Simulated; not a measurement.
# Timings for CaCd16Si15P32: r²SCAN and HSE06

The system is a supercell of composition CaCd16Si15P32 with a charge of −1 per cell. A run at the HSE06 level (64 atoms, 1×1×1 shifted k mesh) finished in 39 s, on one NVIDIA GB200 GPU and 8 threads of an Arm Neoverse V2. Every run below took under a minute.

Cell: 64 atoms, edges of 11.289, 11.289 and 10.501 Å, angles of 90°, 20.91 Å³ per atom. Single points with forces, populations and analysis of states, computed with an electronic-structure code. Settings: a 1×1×1 shifted k mesh; spin-polarised; symmetry off. Each one ran with one NVIDIA GB200 GPU and 8 threads of an Arm Neoverse V2.

| Method | Basis | Gap (eV) | Largest force (eV/Å) | Net moment (μB) | Wall time |
| --- | --- | --- | --- | --- | --- |
| r²SCAN | PAW, 500 eV | 0.56 | 0.261 | 1.00 | 6.9 s |
| HSE06 | PAW, 420 eV | – | 0.332 | – | 39 s |

No ratio is drawn from the two times, since the runs differ in settings. At one k point in this cell, the results of HSE06 may be off.

The HSE06 run was launched with `dft run in.yaml --threads 8 --pin off --max-ram 118750MiB --runs-dir r --events-out ev --progress --plain --backend cuda --devices 0, --max-vram 170GiB`.

Each time is the wall time of a single run on a shared host, where other jobs can slow it. Other jobs may have used the GPU too. The program was a development build of December 2026, and later builds may differ in speed. With spin, its times can include a search for a lower state. Gaps lie between the cell's highest filled and lowest empty level on the k mesh. Results belong to these settings; their convergence is not shown here.
